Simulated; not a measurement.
Timings for GaGeH3F2: r²SCAN and PBE0

GaGeH3F2 (SMILES [F][Ga]([F])[GeH3]) has 7 atoms, and is taken here as neutral and with spin multiplicity 3, which need not be its ground state. A run at the PBE0/def2-TZVPD level (215 basis functions) needed 39 s, on 1 thread of an Intel Xeon at 2.7 GHz.

Neighbour distances: Ga–Ge 2.45 Å, Ga–F 1.76 Å, Ge–H 1.54 Å. Single point, computed with an electronic-structure code. Settings: def2-TZVPD (215 functions); unrestricted. PBE0 took 39 s on 1 thread of an Intel Xeon at 2.7 GHz. Result: energy −4202.63825 hartree.

Another geometry was used too. Neighbour distances: Ga–Ge 2.42 Å, Ga–F 1.77 Å, Ge–H 1.50 Å. Single point, run with an electronic-structure code. Settings: def2-SVP (107 functions); unrestricted; no search from other starts. r²SCAN-D4 took 5.4 s on 1 thread of an Intel Xeon at 2.7 GHz. Result: energy −4202.48798 hartree.

The PBE0/def2-TZVPD run was launched with:
    dft run input.yaml --threads 1 --pin off --max-ram 2610MiB --events-out events.jsonl --progress --plain --runs-dir runs

Times are wall-clock times, each measured once on a host shared with other jobs, which makes it rough. The program was a development build of December 2026, and later builds may differ in speed. Unless noted, its times include a search for a lower state from other starts. The results hold for the settings shown, and need not be converged.
